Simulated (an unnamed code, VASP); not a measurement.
# Au2TeO3 at 2 levels of theory: results, times and hardware

The system is a crystal of composition Au2TeO3. A relaxation of cell and atoms at the r²SCAN+rVV10 level (6 atoms, 12×12×4 k mesh) needed 71 s in the unnamed code, on 2 threads of an Intel Xeon 6975P-C (Granite Rapids).

Starting cell: 6 atoms, space group P-3m1, edges of 3.630, 3.630 and 7.184 Å, angles of 90°, 90° and 120°, 13.66 Å³ per atom. Relaxation of cell and atoms, run with the unnamed code. Settings: plane waves to 500 eV with PAW; a 12×12×4 k mesh; no spin polarisation. r²SCAN+rVV10 took 71 s on 2 threads of an Intel Xeon 6975P-C (Granite Rapids). Result: relaxed volume 13.99 Å³/atom, no gap.

The cell is the same as at the start above. Single point with forces and stress, computed with VASP 6.6.1. Settings: plane waves to 600 eV with PAW (Au, O, Te); a 6×6×2 k mesh; no spin polarisation; PBEsol. Result: no gap, pressure −0.4 GPa, largest force 0.009 eV/Å.

The r²SCAN+rVV10 run was launched with `dft run input.yaml --threads 2 --pin off --max-ram 2211MiB --backend cpu --events-out ev --progress --plain --runs-dir out`.

Each time is the wall time of a single run on a host shared with other jobs, which makes it rough. The times of the unnamed code are those of a development build of December 2026. The results hold for the settings shown, and need not be converged.
